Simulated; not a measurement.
# Timings for SnGeNH5F: HF and r²SCAN

SnGeNH5F has 9 atoms, and is taken here with a charge of +1 and with spin multiplicity 1. A run at the r²SCAN-D4/def2-SVP level (111 basis functions) finished in 1.6 s, on 2 threads of an Intel Xeon Platinum 8375C (Ice Lake). Every run below took under ten seconds.

Neighbour distances: Sn–F 2.06 Å, Ge–N 2.12 Å, Ge–H 1.81 Å, N–H 1.02 Å. No bond of normal length joins SnF and GeNH5, which come within 2.02 Å. Single points, run with an electronic-structure code. Each run used 2 threads of an Intel Xeon Platinum 8375C (Ice Lake).

| Method | Basis | Energy (hartree) | HOMO–LUMO gap (eV) | Wall time | Notes |
| --- | --- | --- | --- | --- | --- |
| r²SCAN-D4 | def2-SVP (111 functions) | −2448.31946 | 3.09 | 1.6 s | no search from other starts; core potential |
| HF | STO-3G (60 functions) | −8169.50322 | – | 0.71 s |  |

No ratio is drawn from the two times, since the runs differ in settings.

The r²SCAN-D4/def2-SVP run was launched with `dft run input.yaml --threads 2 --pin off --max-ram 4350MiB --events-out events.jsonl --progress --plain --runs-dir runs`.

Each time is the wall time of a single run on a host shared with other jobs, which makes it rough. The program was a development build of December 2026, and later builds may differ in speed. Unless noted, its times include a search for a lower state from other starts. The results hold for the settings shown, and need not be converged.
